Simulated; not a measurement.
# The cost of calculations on C4H8N2Si

C4H8N2Si (SMILES Cc1[nH]ncc1[SiH3]) has 15 atoms, and is taken here as neutral and with spin multiplicity 1. A run at the CCSD(T)/def2-SVP level (142 basis functions) needed 14 s, on 2 threads of an Intel Xeon 6975P-C (Granite Rapids). Every run below took under a minute.

Neighbour distances include: Si–C 1.86 Å, N–N 1.33 Å, C–N 1.32 to 1.35 Å, C–C 1.39 to 1.49 Å. Single points, run with an electronic-structure code. Each one ran with 2 threads of an Intel Xeon 6975P-C (Granite Rapids).

| Method | Basis | Energy (hartree) | Correlation energy (hartree) | Wall time | Notes |
| --- | --- | --- | --- | --- | --- |
| MP2 | def2-TZVPP (340 functions) | −555.22864 | −1.18204 | 10 s | 11 frozen orbitals |
| CCSD(T) | def2-SVP (142 functions) | −554.70832 | −1.05905 | 14 s | 11 frozen orbitals |

No cost ratio is given, since the runs differ in settings.

Another geometry was used too. Neighbour distances include: Si–C 1.86 Å, N–N 1.34 Å, C–N 1.31 to 1.35 Å, C–C 1.39 to 1.48 Å. Single point, run with an electronic-structure code. Settings: def2-SVP (142 functions); no search from other starts. r²SCAN-D4 took 1.6 s on 2 threads of an Intel Xeon 6975P-C (Granite Rapids). Result: energy −555.75429 hartree, HOMO–LUMO gap 5.68 eV.

The CCSD(T)/def2-SVP run was launched with `dft run input.yaml --threads 2 --pin off --max-ram 5220MiB --events-out events.jsonl --progress --plain --runs-dir runs`.

Times are wall-clock times, each measured once on a host shared with other jobs, which makes it rough. The times of the program are those of a development build of December 2026. Unless noted, its times include a search for a lower state from other starts. The results hold for the settings shown, and need not be converged.
